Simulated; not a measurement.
The cost of calculations on GaSnHOCl2

GaSnHOCl2 has 6 atoms, and is taken here as neutral and with spin multiplicity 1. A run at the r²SCAN-D4/def2-SVP level (113 basis functions) took 1.1 s, on 2 threads of an Intel Xeon 6975P-C (Granite Rapids).

Neighbour distances: Sn–O 1.80 Å, Ga–Cl 2.07 to 2.11 Å, Ga–H 1.55 Å. No bond of normal length joins GaHCl2 and SnO, which come within 3.19 Å. Single points, computed with an electronic-structure code. Hardware for each run: 2 threads of an Intel Xeon 6975P-C (Granite Rapids).

Method     Basis                     Energy (hartree)  HOMO–LUMO gap (eV)  Wall time  Notes
r²SCAN-D4  def2-SVP (113 functions)  −3134.84996       3.77                1.1 s      no search from other starts; core potential
HF         STO-3G (69 functions)     −8847.80611       –                   0.68 s

No cost ratio is given, since the runs differ in settings.

The r²SCAN-D4/def2-SVP run was launched with:
    dft run input.yaml --threads 2 --pin off --max-ram 4350MiB --events-out events.jsonl --progress --plain --runs-dir runs

Each time is the wall time of a single run on a host shared with other jobs, which makes it rough. The program was a development build of December 2026, and later builds may differ in speed. Unless noted, its times include a search for a lower state from other starts. The results hold for the settings shown, and need not be converged.
